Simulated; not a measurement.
# C2H4F2Ge at 2 levels of theory: results, times and hardware

C2H4F2Ge (SMILES C=[CH][GeH]([F])[F]) has 9 atoms, and is taken here as neutral and with spin multiplicity 1. A geometry optimisation at the CAM-B3LYP-D4/def2-SVP level (108 basis functions) took 49 s, on 1 thread of an Arm Neoverse V1. Every run below took under a minute.

Neighbour distances at the start include: Ge–F 1.75 Å, Ge–C 1.93 Å, C–C 1.35 Å, Ge–H 1.55 Å. Geometry optimisations, run with an electronic-structure code. Settings: def2-SVP (108 functions).
- HF: 30 s on 1 thread of an Arm Neoverse V2; energy −2351.88161 hartree, dipole 3.93 D
- CAM-B3LYP-D4: 49 s on 1 thread of an Arm Neoverse V1; energy −2354.91091 hartree, dipole 3.46 D

No ratio is drawn from the two times, since the runs differ in hardware.

The CAM-B3LYP-D4 run was launched with `dft run input.yaml --threads 1 --pin off --max-ram 2560MiB --backend cpu --events-out ev --progress --plain --runs-dir out`.

Each time is the wall time of a single run on a shared host, where other jobs can slow it. The times of the program are those of a development build of December 2026. Unless noted, its times include a search for a lower state from other starts. The results hold for the settings shown, and need not be converged.
